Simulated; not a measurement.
What PBE and HSE06 cost for W23HSe48

The system is a supercell of composition W23HSe48 with a charge of −1 per cell. A run at the HSE06 level (72 atoms, 1×1×1 shifted k mesh) took 2.6 min, on one NVIDIA H100 GPU and 4 threads of an AMD EPYC 7R13 (Zen 3), building on an earlier run. Every run below took under five minutes.

Cell: 72 atoms, edges of 11.258, 11.258 and 12.826 Å, angles of 90°, 90° and 120°, 19.55 Å³ per atom. Single points with forces, computed with an electronic-structure code. Settings: spin-polarised; total moment held. Each one ran with one NVIDIA H100 GPU and 4 threads of an AMD EPYC 7R13 (Zen 3).

Method  Basis                         k mesh         Gap (eV)  Largest force (eV/Å)  Net moment (μB)  Wall time  Notes
PBE     PAW (an earlier set), 420 eV  2×2×2 shifted  0.08      0.192                 2.00             46 s       started from an earlier run; also populations, field gradients and analysis of states
r²SCAN  PAW (an earlier set), 500 eV  2×2×2 shifted  0.20      0.463                 2.00             25 s
HSE06   PAW (an earlier set), 420 eV  1×1×1 shifted  –         0.581                 –                2.6 min    started from an earlier run; also populations, field gradients and analysis of states

No ratio to PBE is drawn for r²SCAN or HSE06, since the runs differ in settings. At one k point in this cell, the results of HSE06 may be off.

Each time is the wall time of a single run on a host shared with other jobs, which makes it rough. Other jobs may have used the GPU too. The program was a development build of December 2026, and later builds may differ in speed. With spin, its times can include a search for a lower state. Gaps lie between the cell's highest filled and lowest empty level on the k mesh. Results belong to these settings; their convergence is not shown here.
